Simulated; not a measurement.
# How long does r²SCAN take for SbCl5?

The system is a crystal of composition SbCl5. A relaxation of cell and atoms at the r²SCAN level (12 atoms, 6×6×4 k mesh) took 9.2 min, on 1 thread of an Arm Neoverse V2. Every run below took under ten minutes.

Starting cell: 12 atoms, space group P6_3/mmc, edges of 8.032, 8.032 and 8.475 Å, angles of 90°, 90° and 120°, 39.46 Å³ per atom. Relaxations of cell and atoms, run with an electronic-structure code. Settings: a 6×6×4 k mesh; no spin polarisation.
- PBE-D3(BJ) (plane waves to 420 eV with PAW): 6.2 min on 1 thread of an Arm Neoverse V1; relaxed volume 31.76 Å³/atom, gap 1.43 eV
- r²SCAN (plane waves to 500 eV with PAW): 9.2 min on 1 thread of an Arm Neoverse V2; relaxed volume 33.07 Å³/atom, gap 2.11 eV

No cost ratio is given, since the runs differ in hardware and settings.

The r²SCAN run was launched with `dft run input.yaml --threads 1 --pin off --max-ram 2560MiB --backend cpu --events-out ev --progress --plain --runs-dir out`.

Each time is the wall time of a single run on a shared host, where other jobs can slow it. The program was a development build of December 2026, and later builds may differ in speed. Gaps are read on the k mesh, which can miss the band edges. The results hold for the settings shown, and need not be converged.
